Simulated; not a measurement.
# What PBE and CCSD(T) cost for B2H2Se

B2H2Se has 5 atoms, and is taken here as neutral and with spin multiplicity 1. A run at the CCSD(T)/def2-TZVPP level (138 basis functions) finished in 24 s, on 2 threads of an Arm Neoverse V1. Every run below took under a minute.

Neighbour distances: B–Se 1.84 Å, B–B 1.51 Å, Se–H 1.49 Å, B–H 1.18 Å. Single points, computed with an electronic-structure code. Settings: def2-TZVPP (138 functions). Each one ran with 2 threads of an Arm Neoverse V1.

| Method | Energy (hartree) | Correlation energy (hartree) | HOMO–LUMO gap (eV) | Wall time | Notes |
| --- | --- | --- | --- | --- | --- |
| PBE-D4 | −2451.91061 | – | – | 1.9 s |  |
| r²SCAN-D4 | −2452.30484 | – | – | 4.4 s |  |
| B3LYP-D4 | −2452.40651 | – | – | 2.7 s |  |
| PBE0-D4 | −2451.99537 | – | 2.15 | 2.5 s |  |
| ωB97M-V | −2452.18839 | – | – | 19 s |  |
| CCSD(T) | −2450.77771 | −0.49947 | – | 24 s | 11 frozen orbitals |

With matching settings and hardware, r²SCAN-D4 took about 2.4 times as long as PBE-D4, ωB97M-V about 10 times and CCSD(T) about 13 times.

The CCSD(T) run was launched with `dft run in.yaml --threads 2 --pin off --events-out ev --progress --plain --max-ram 4352MiB`.

Each time is the wall time of a single run on a host shared with other jobs, which makes it rough. The times of the program are those of a development build of December 2026. Unless noted, its times include a search for a lower state from other starts. The results hold for the settings shown, and need not be converged.
